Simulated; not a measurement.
# What PBE and r²SCAN cost for MgS

The system is a crystal of composition MgS. A run at the r²SCAN level (16 atoms, 4×4×4 k mesh) needed 6.7 min, on 1 thread of an Arm Neoverse V2. Every run below took under ten minutes.

Cell: 16 atoms, space group I4/mcm, edges of 8.561, 8.561 and 5.253 Å, angles of 90°, 24.06 Å³ per atom. Single points, computed with an electronic-structure code. Settings: a 4×4×4 k mesh; no spin polarisation. Each one ran with 1 thread of an Arm Neoverse V2.
- PBE (plane waves to 420 eV with PAW; started from an earlier run; also analysis of states): 75 s; gap 2.94 eV
- r²SCAN (plane waves to 500 eV with PAW; also forces, stress, bands on a path, DOS and populations): 6.7 min; gap 3.45 eV, pressure −0.9 GPa, largest force 0.023 eV/Å

No ratio is drawn from the two times, since the runs differ in settings.

The r²SCAN run was launched with `dft run input.yaml --threads 1 --pin off --max-ram 2560MiB --backend cpu --events-out ev --progress --plain --runs-dir out`.

Times are wall-clock times, each measured once on a host shared with other jobs, which makes it rough. The times of the program are those of a development build of December 2026. Gaps are read on the k mesh, which can miss the band edges. The results hold for the settings shown, and need not be converged.
